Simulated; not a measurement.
# RbGeCl3 at 2 levels of theory: results, times and hardware

The system is a crystal of composition RbGeCl3. A relaxation of cell and atoms at the r²SCAN+rVV10 level (10 atoms, 4×4×4 k mesh) took 3.3 min, on 4 threads of an Arm Neoverse V1. Every run below took under five minutes.

Starting cell: 10 atoms, space group R-3, edges of 8.218 Å, angles of 52.3°, 32.12 Å³ per atom. Relaxation of cell and atoms, computed with an electronic-structure code. Settings: plane waves to 500 eV with PAW; a 4×4×4 k mesh; no spin polarisation. r²SCAN+rVV10 took 3.3 min on 4 threads of an Arm Neoverse V1. Result: relaxed volume 32.26 Å³/atom, gap 4.14 eV.

Starting cell: 10 atoms, space group R-3, edges of 8.078 Å, angles of 53°, 31.19 Å³ per atom. Relaxation of cell and atoms, computed with an electronic-structure code. Further output: fields on a grid. Settings: plane waves to 420 eV with PAW; a 4×4×4 k mesh; no spin polarisation. PBEsol took 41 s on 4 threads of an Arm Neoverse V1. Result: relaxed volume 32.12 Å³/atom, gap 3.57 eV.

The r²SCAN+rVV10 run was launched with `dft run input.yaml --threads 4 --pin off --max-ram 4608MiB --backend cpu --events-out ev --progress --plain --runs-dir out`.

Times are wall-clock times, each measured once on a host shared with other jobs, which makes it rough. The times of the program are those of a development build of December 2026. Gaps are read on the k mesh, which can miss the band edges. Results belong to these settings; their convergence is not shown here.
